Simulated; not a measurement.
# GeSi4: results and run times by method

GeSi4 has 5 atoms, and is taken here with a charge of −1 and with spin multiplicity 2. A run at the CCSD(T)/def2-SVPD level (134 basis functions) took 47 s, on 4 threads of an Arm Neoverse V2, building on an earlier run. Every run below took under a minute.

Neighbour distances: Ge–Si 2.35 to 2.44 Å, Si–Si 2.27 to 2.55 Å. Single points, run with an electronic-structure code. Settings: unrestricted; no search from other starts; started from an earlier run. Each run used 4 threads of an Arm Neoverse V2.

| Method | Basis | Energy (hartree) | Correlation energy (hartree) | Wall time | Notes |
| --- | --- | --- | --- | --- | --- |
| PBE-D4 | def2-TZVPD (226 functions) | −3234.16395 | – | 7.5 s | also forces |
| r²SCAN-D4 | def2-TZVPD (226 functions) | −3234.91960 | – | 20 s |  |
| HF | def2-TZVPD (226 functions) | −3231.06643 | – | 24 s |  |
| B3LYP-D4 | def2-TZVPD (226 functions) | −3235.14883 | – | 15 s |  |
| PBE0-D4 | def2-TZVPD (226 functions) | −3234.29579 | – | 18 s |  |
| r²SCAN0-D4 | def2-TZVPD (226 functions) | −3234.87293 | – | 58 s |  |
| MP2 | def2-TZVPD (226 functions) | −3231.74644 | −0.67995 | 12 s | 29 frozen orbitals |
| CCSD(T) | def2-SVPD (134 functions) | −3231.07871 | −0.66816 | 47 s | 29 frozen orbitals |

No ratio to PBE-D4/def2-TZVPD is drawn for the higher levels, since the runs differ in settings. ⟨S²⟩ of the unrestricted determinant reaches 1.20, against 0.75 for a pure spin state. The T1 diagnostic reaches 0.049, so coupled cluster is less dependable here than usual.

The CCSD(T)/def2-SVPD run was launched with `dft run in.yaml --threads 4 --pin off --events-out ev --progress --plain --max-ram 4787MiB`.

Times are wall-clock times, each measured once on a shared host, where other jobs can slow it. The times of the program are those of a development build of December 2026. The results hold for the settings shown, and need not be converged.
